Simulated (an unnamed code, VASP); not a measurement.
# SrSiH6 at 2 levels of theory: results, times and hardware

The system is a crystal of composition SrSiH6. A relaxation of cell and atoms at the r²SCAN+rVV10 level (8 atoms, 6×6×6 k mesh) finished in 9.7 min in VASP, with 1 MPI rank on an Intel Xeon 6975P-C (Granite Rapids).

Starting cell: 8 atoms, space group Fm-3m, edges of 5.538 Å, angles of 60°, 15.01 Å³ per atom. Relaxation of cell and atoms, run with VASP 6.6.1. Settings: plane waves to 600 eV with PAW (H, Si, Sr_sv); a 6×6×6 k mesh; no spin polarisation. r²SCAN+rVV10 took 9.7 min with 1 MPI rank on an Intel Xeon 6975P-C (Granite Rapids). Result: relaxed volume 14.92 Å³/atom, gap 2.53 eV.

The time of r²SCAN+rVV10 includes a first step with PBE, which took 23 s.

Starting cell: 8 atoms, space group P1, edges of 5.507, 5.571 and 5.589 Å, angles of 59.5°, 60° and 60.6°, 15.15 Å³ per atom. Relaxation of cell and atoms, computed with the unnamed code. Settings: plane waves to 420 eV with PAW; a 4×4×4 k mesh; no spin polarisation; PBEsol on 4 threads of an Arm Neoverse V2. Result: relaxed volume 9.40 Å³/atom, gap 1.47 eV.

Each step of the r²SCAN+rVV10 run was launched with `mpirun -np 1 vasp_std > vasp.out`.

Times are wall-clock times, each measured once on a host shared with other jobs, which makes it rough. The unnamed code was a development build of December 2026. Gaps are read on the k mesh, which can miss the band edges. Results belong to these settings; their convergence is not shown here.
